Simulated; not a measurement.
How long does HSE06 take for ScIn15P16?

The system is a supercell of composition ScIn15P16 with a charge of +1 per cell. A run at the HSE06 level (32 atoms, 1×1×1 shifted k mesh) took 48 s, on one NVIDIA H100 GPU and 2 threads of an AMD EPYC 7R13 (Zen 3), building on an earlier run. Every run below took under a minute.

Cell: 32 atoms, edges of 10.233 Å, angles of 109.5°, 25.78 Å³ per atom. Single points with forces, computed with an electronic-structure code. Settings: a 1×1×1 shifted k mesh; spin-polarised; total moment held. Each one ran with one NVIDIA H100 GPU and 2 threads of an AMD EPYC 7R13 (Zen 3).

Method  Basis                         Gap (eV)  Largest force (eV/Å)  Net moment (μB)  Wall time  Notes
LDA     PAW (an earlier set), 420 eV  0.03      0.053                 1.00             7.6 s
PBE     PAW (an earlier set), 550 eV  0.03      0.004                 1.00             4.6 s
r²SCAN  PAW (an earlier set), 500 eV  0.05      0.123                 1.00             12 s
HSE06   PAW (an earlier set), 420 eV  –         0.162                 –                48 s       started from an earlier run; also populations, field gradients and analysis of states

No ratio to PBE is drawn for r²SCAN or HSE06, since the runs differ in settings. At one k point in this cell, the results of HSE06 may be off.

Each time is the wall time of a single run on a shared host, where other jobs can slow it. Other jobs may have used the GPU too. The program was a development build of December 2026, and later builds may differ in speed. With spin, its times can include a search for a lower state. Gaps lie between the cell's highest filled and lowest empty level on the k mesh. The 1×1×1 mesh is coarse, and a denser one would cost more. Some runs may not have reached the lowest state. Results belong to these settings; their convergence is not shown here.
